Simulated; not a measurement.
# What r²SCAN and CCSD(T) cost for C3H8BFGe

C3H8BFGe (SMILES C=CC[B](F)[GeH3]) has 14 atoms, and is taken here as neutral and with spin multiplicity 1. A run at the CCSD(T)/def2-SVP level (142 basis functions) finished in 10 s, on 4 threads of an AMD EPYC 9R45 (Zen 5).

Neighbour distances include: B–Ge 2.09 Å, B–F 1.33 Å, C–C 1.34 to 1.51 Å, B–C 1.57 Å. Single points, run with an electronic-structure code. Each run used 4 threads of an AMD EPYC 9R45 (Zen 5).
- MP2 (def2-TZVPP, 315 functions; 14 frozen orbitals): 3.3 s; energy −2318.97644 hartree, correlation energy −1.10500 hartree
- CCSD(T) (def2-SVP, 142 functions; 14 frozen orbitals): 10 s; energy −2318.31978 hartree, correlation energy −0.99259 hartree

No ratio is drawn from the two times, since the runs differ in settings.

Another geometry was used too. Neighbour distances include: B–Ge 2.03 Å, B–F 1.32 Å, C–C 1.32 to 1.50 Å, B–C 1.58 Å. Single point, computed with an electronic-structure code. Settings: def2-SVP (142 functions); no search from other starts. r²SCAN-D4 took 0.89 s on 4 threads of an AMD EPYC 9R45 (Zen 5). Result: energy −2320.25949 hartree.

The CCSD(T)/def2-SVP run was launched with `dft run input.yaml --threads 4 --pin off --max-ram 7830MiB --events-out events.jsonl --progress --plain --runs-dir runs`.

Each time is the wall time of a single run on a host shared with other jobs, which makes it rough. The program was a development build of December 2026, and later builds may differ in speed. Unless noted, its times include a search for a lower state from other starts. Results belong to these settings; their convergence is not shown here.
